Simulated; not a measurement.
# CH9AlSiSn at 8 levels of theory: results, times and hardware

CH9AlSiSn (SMILES [CH3][AlH][SiH2][SnH3]) has 13 atoms, and is taken here as neutral and with spin multiplicity 1. A run at the CCSD(T)/def2-TZVPP level (291 basis functions) took 4.1 min, on 4 threads of an Arm Neoverse V2.

Neighbour distances include: Sn–Si 2.56 Å, Al–Si 2.46 Å, Al–C 1.95 Å, Sn–H 1.71 Å. Single points, run with an electronic-structure code. Settings: core potential. Hardware for each run: 4 threads of an Arm Neoverse V2.

| Method | Basis | Energy (hartree) | Correlation energy (hartree) | HOMO–LUMO gap (eV) | Dipole (D) | Wall time | Notes |
| --- | --- | --- | --- | --- | --- | --- | --- |
| PBE-D4 | def2-TZVPP (291 functions) | −789.39543 | – | 3.56 | 1.67 | 2.7 s | also forces |
| r²SCAN-D4 | def2-TZVPP (291 functions) | −789.75009 | – | 4.01 | 1.69 | 5.0 s | also forces |
| PBE0-D4 | def2-TZVPP (291 functions) | −789.47291 | – | 5.31 | – | 3.6 s |  |
| ωB97M-V | def2-TZVPP (291 functions) | −789.61254 | – | 8.84 | 1.69 | 14 s | also forces |
| ωB97X-V | def2-TZVPP (291 functions) | −789.63708 | – | 9.35 | – | 9.5 s |  |
| B2PLYP | def2-TZVPP (291 functions) | −789.25112 | – | – | – | 6.5 s | 15 frozen orbitals |
| MP2 | def2-QZVPP (549 functions) | −788.30306 | −0.96330 | – | – | 25 s | 15 frozen orbitals |
| CCSD(T) | def2-TZVPP (291 functions) | −788.12890 | −0.80859 | – | – | 4.1 min | 15 frozen orbitals |

At the same numerical settings on the same kind of machine, r²SCAN-D4/def2-TZVPP took about 1.8 times as long as PBE-D4/def2-TZVPP, and ωB97M-V/def2-TZVPP about 5.0 times. No ratio to PBE-D4/def2-TZVPP is drawn for the other higher levels, since the runs differ in settings.

The CCSD(T)/def2-TZVPP run was launched with `dft run in.yaml --threads 4 --pin off --events-out ev --progress --plain --max-ram 10444MiB`.

Each time is the wall time of a single run on a shared host, where other jobs can slow it. The times of the program are those of a development build of December 2026. Unless noted, its times include a search for a lower state from other starts. The results hold for the settings shown, and need not be converged.
